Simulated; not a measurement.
# The cost of calculations on MgSi2H5

MgSi2H5 (SMILES [MgH][SiH2][SiH2+]) has 8 atoms, and is taken here with a charge of +1 and with spin multiplicity 1. A run at the r²SCAN-D4/def2-SVP level (79 basis functions) took 4.5 s, on 1 thread of an Intel Xeon at 2.5 GHz (Skylake/Cascade Lake).

Neighbour distances: Si–Si 2.36 Å, Mg–Si 2.60 Å, Si–H 1.47 to 1.51 Å, Mg–H 1.62 Å. Single points, run with an electronic-structure code. Hardware for each run: 1 thread of an Intel Xeon at 2.5 GHz (Skylake/Cascade Lake).
- r²SCAN-D4 (def2-SVP, 79 functions; no search from other starts): 4.5 s; energy −781.39048 hartree
- HF (STO-3G, 32 functions): 0.63 s; energy −771.03109 hartree

No ratio is drawn from the two times, since the runs differ in settings.

The r²SCAN-D4/def2-SVP run was launched with `dft run input.yaml --threads 1 --pin off --max-ram 2610MiB --events-out events.jsonl --progress --plain --runs-dir runs`.

Each time is the wall time of a single run on a host shared with other jobs, which makes it rough. The program was a development build of December 2026, and later builds may differ in speed. Unless noted, its times include a search for a lower state from other starts. The results hold for the settings shown, and need not be converged.
